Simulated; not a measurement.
# The cost of calculations on Mg64CO64

The system is a supercell of composition Mg64CO64 with a charge of −1 per cell. A run at the HSE06 level (129 atoms, 1×1×1 k mesh) finished in 64 s, on one NVIDIA H100 GPU and 4 threads of an AMD EPYC 7R13 (Zen 3), building on an earlier run. Every run below took under five minutes.

Cell: 129 atoms, edges of 12.033 Å, angles of 60°, 9.55 Å³ per atom. Single points with forces, computed with an electronic-structure code. Settings: a 1×1×1 k mesh; spin-polarised; total moment held. Hardware for each run: one NVIDIA H100 GPU and 4 threads of an AMD EPYC 7R13 (Zen 3).
- PBE (plane waves to 420 eV with PAW (an earlier set); started from an earlier run): 2.9 s; gap 0.58 eV, largest force 0.011 eV/Å, net moment 1.00 μB
- r²SCAN (plane waves to 500 eV with PAW (an earlier set)): 4.8 s; gap 1.15 eV, largest force 0.147 eV/Å, net moment 1.00 μB
- HSE06 (plane waves to 420 eV with PAW (an earlier set); started from an earlier run; also populations, field gradients and analysis of states): 64 s; gap 2.12 eV, largest force 0.508 eV/Å, net moment 1.00 μB

No ratio to PBE is drawn for r²SCAN or HSE06, since the runs differ in settings. The gap is 1.54 eV wider with HSE06 than with PBE.

Each time is the wall time of a single run on a shared host, where other jobs can slow it. Other jobs may have used the GPU too. The program was a development build of December 2026, and later builds may differ in speed. With spin, its times can include a search for a lower state. Gaps lie between the cell's highest filled and lowest empty level on the k mesh. Results belong to these settings; their convergence is not shown here.
